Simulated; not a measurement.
# C2HF2Ge: results and run times by method

C2HF2Ge has 6 atoms, and is taken here with a charge of −1 and with spin multiplicity 1. A run at the CCSD(T)/def2-SVP level (93 basis functions) finished in 17 s, on 1 thread of an Arm Neoverse V1. Every run below took under a minute.

Neighbour distances: Ge–F 1.81 Å, Ge–C 2.05 Å, C–C 1.23 Å, C–H 1.08 Å. Single points, run with an electronic-structure code. Settings: def2-SVP (93 functions). Each run used 1 thread of an Arm Neoverse V1.

| Method | Energy (hartree) | Correlation energy (hartree) | Wall time | Notes |
| --- | --- | --- | --- | --- |
| PBE | −2352.48175 | – | 2.1 s |  |
| SVWN5 | −2347.96652 | – | 1.2 s |  |
| r²SCAN | −2352.94685 | – | 5.4 s |  |
| HF | −2350.12160 | – | 1.3 s |  |
| CAM-B3LYP | −2353.11477 | – | 3.9 s |  |
| PBE0-D4 | −2352.53920 | – | 3.3 s |  |
| ωB97M-V | −2352.89599 | – | 14 s |  |
| B2PLYP | −2352.48276 | – | 5.4 s | 13 frozen orbitals |
| MP2 | −2350.96012 | −0.83852 | 2.1 s | 13 frozen orbitals |
| RPA@PBE | −2351.29544 | −1.23500 | 5.1 s | 13 frozen orbitals |
| CCSD(T) | −2350.99524 | −0.87364 | 17 s | 13 frozen orbitals |

On like hardware and at like settings, ωB97M-V took about 6.8 times as long as PBE, MP2 about as long and RPA@PBE about 2.4 times. No ratio to PBE is drawn for B2PLYP or CCSD(T), since the runs differ in settings. MP2 gives 96 % of the correlation energy of CCSD(T).

The CCSD(T) run was launched with `dft run run.yaml --threads 1 --pin off --max-ram 3480MiB --events-out events.jsonl --progress --plain --runs-dir runs`.

Times are wall-clock times, each measured once on a shared host, where other jobs can slow it. The program was a development build of December 2026, and later builds may differ in speed. Unless noted, its times include a search for a lower state from other starts. The results hold for the settings shown, and need not be converged.
